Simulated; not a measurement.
# AlSi2HF3: results and run times by method

AlSi2HF3 has 7 atoms, and is taken here with a charge of +1 and with spin multiplicity 1. A run at the r²SCAN-D4/def2-SVP level (101 basis functions) took 1.1 s, on 2 threads of an Intel Xeon 6975P-C (Granite Rapids). Every run below took under ten seconds.

Neighbour distances: Si–Si 2.21 Å, Si–F 1.60 Å, Al–F 1.64 to 1.67 Å, Al–H 1.49 Å. No bond of normal length joins AlHF2 and Si2F, which come within 2.84 Å. Single points, computed with an electronic-structure code. Hardware for each run: 2 threads of an Intel Xeon 6975P-C (Granite Rapids).

| Method | Basis | Energy (hartree) | HOMO–LUMO gap (eV) | Wall time | Notes |
| --- | --- | --- | --- | --- | --- |
| r²SCAN-D4 | def2-SVP (101 functions) | −1120.61135 | 0.29 | 1.1 s | no search from other starts |
| HF | STO-3G (43 functions) | −1104.67957 | – | 0.46 s |  |

No cost ratio is given, since the runs differ in settings.

The r²SCAN-D4/def2-SVP run was launched with `dft run input.yaml --threads 2 --pin off --max-ram 4350MiB --events-out events.jsonl --progress --plain --runs-dir runs`.

Times are wall-clock times, each measured once on a shared host, where other jobs can slow it. The program was a development build of December 2026, and later builds may differ in speed. Unless noted, its times include a search for a lower state from other starts. The results hold for the settings shown, and need not be converged.
